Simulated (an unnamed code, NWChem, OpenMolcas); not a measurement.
# What PBE and CCSD(T) cost for C2H7BO

C2H7BO (SMILES CCBO) has 11 atoms, and is taken here as neutral and with spin multiplicity 3, which need not be its ground state. A run at the CCSD(T)/def2-SVP level (91 basis functions) needed 2.2 min in the unnamed code, on 1 thread of an Arm Neoverse V1.

Neighbour distances include: B–O 1.35 Å, C–C 1.53 Å, B–C 1.57 Å, O–H 0.96 Å. Single points, computed with the unnamed code. Settings: def2-SVP (91 functions); unrestricted. Each one ran with 1 thread of an Arm Neoverse V1.

| Method | Energy (hartree) | Correlation energy (hartree) | Wall time | Notes |
| --- | --- | --- | --- | --- |
| BLYP | −180.10825 | – | 14 s |  |
| PBE | −179.95674 | – | 15 s |  |
| r²SCAN | −180.08552 | – | 22 s |  |
| HF | −179.02761 | – | 8.7 s |  |
| B3LYP | −180.19533 | – | 17 s |  |
| HSE06 | −179.96244 | – | 20 s |  |
| ωB97M-V | −180.07768 | – | 2.9 min |  |
| PBE-QIDH | −179.88529 | – | 22 s | 4 frozen orbitals |
| MP2 | −179.58793 | −0.56032 | 8.4 s | 4 frozen orbitals |
| RPA@PBE | −179.94286 | −0.95617 | 26 s | 4 frozen orbitals |
| CCSD(T) | −179.65624 | −0.62863 | 2.2 min | 4 frozen orbitals |

No ratio to PBE is drawn for the higher levels, because of different settings or searches for a lower state. MP2 gives 89 % of the correlation energy of CCSD(T).

The geometry is the same as above. Single points, computed with OpenMolcas 26.06. Settings: def2-SVP (91 functions); unrestricted. Each run used 1 thread of an AMD EPYC 7R43 (Zen 3).

| Method | Energy (hartree) | Dipole (D) |
| --- | --- | --- |
| PBE | −179.95674 | 2.49 |
| r²SCAN | −180.08552 | 2.68 |
| HF | −179.02761 | 3.87 |
| PBE0 | −179.97252 | 2.65 |

The geometry is the same as above. Single points, run with NWChem 7.3.0. Settings: def2-SVP (91 functions); unrestricted.

| Method | Energy (hartree) | Correlation energy (hartree) | Dipole (D) | Notes |
| --- | --- | --- | --- | --- |
| SVWN5 | −178.60634 | – | 2.48 |  |
| HF | −179.02761 | – | 3.87 |  |
| PBE0 | −179.97252 | – | 2.65 |  |
| MP2 | −179.58793 | −0.56032 | – | 4 frozen orbitals |

No ratio to SVWN5 is drawn for PBE0 or MP2, since the runs differ in hardware or settings.

The CCSD(T) run was launched with `dft run input.yaml --threads 1 --pin off --max-ram 3480MiB --events-out events.jsonl --progress --plain --runs-dir runs`.

Times are wall-clock times, each measured once on a shared host, where other jobs can slow it. The unnamed code was a development build of December 2026, and later builds may differ in speed. Unless noted, its times include a search for a lower state from other starts. The results hold for the settings shown, and need not be converged.
